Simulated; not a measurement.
# What PBE and PBE0 cost for C8Cd

C8Cd has 9 atoms, and is taken here with a charge of −1 and with spin multiplicity 2. A run at the PBE0-D4/def2-TZVPD level (336 basis functions) took 31 s, on 4 threads of an Arm Neoverse V2, building on an earlier run. Every run below took under a minute.

Neighbour distances: Cd–C 2.12 Å, C–C 1.25 to 1.34 Å. Single points, computed with an electronic-structure code. Settings: unrestricted; core potential; started from an earlier run. Each run used 4 threads of an Arm Neoverse V2.

| Method | Basis | Energy (hartree) | Wall time | Notes |
| --- | --- | --- | --- | --- |
| PBE-D4 | def2-SVP (143 functions) | −471.76175 | 11 s |  |
| PBE0-D4 | def2-TZVPD (336 functions) | −472.10460 | 31 s | no search from other starts |

No cost ratio is given, since the runs differ in settings.

The PBE0-D4/def2-TZVPD run was launched with `dft run in.yaml --threads 4 --pin off --events-out ev --progress --plain --max-ram 4787MiB`.

Times are wall-clock times, each measured once on a shared host, where other jobs can slow it. The times of the program are those of a development build of December 2026. Unless noted, its times include a search for a lower state from other starts. Results belong to these settings; their convergence is not shown here.
